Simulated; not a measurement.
Timings for C3H9EuN6: PBE, B2PLYP and more

C3H9EuN6 has 19 atoms, and is taken here with a charge of −1 and with spin multiplicity 8, which need not be its ground state. A run at the B2PLYP/def2-TZVP level (426 basis functions) needed 62 s, on 4 threads of an Intel Xeon at 2.7 GHz, building on an earlier run.

Neighbour distances include: Eu–N 2.48 to 2.49 Å, Eu–C 2.86 to 2.89 Å, C–N 1.33 Å, N–H 1.02 Å. Single points, run with an electronic-structure code. Settings: def2-TZVP (426 functions); unrestricted; no search from other starts; core potential; started from an earlier run. Hardware for each run: 4 threads of an Intel Xeon at 2.7 GHz.

Method   Energy (hartree)  Wall time  Notes
PBE-D4   −1158.54264       24 s
PBE0-D4  −1158.45720       48 s
B2PLYP   −1158.23678       62 s       13 frozen orbitals

No ratio to PBE-D4 is drawn for PBE0-D4 or B2PLYP, because of a start from an earlier run. The highest filled level lies above zero in at least one run, where the extra charge is then held only by the finite basis.

The B2PLYP run was launched with:
    dft run in.yaml --threads 4 --pin off --events-out ev --progress --plain --max-ram 6963MiB

Each time is the wall time of a single run on a host shared with other jobs, which makes it rough. The program was a development build of December 2026, and later builds may differ in speed. The results hold for the settings shown, and need not be converged.
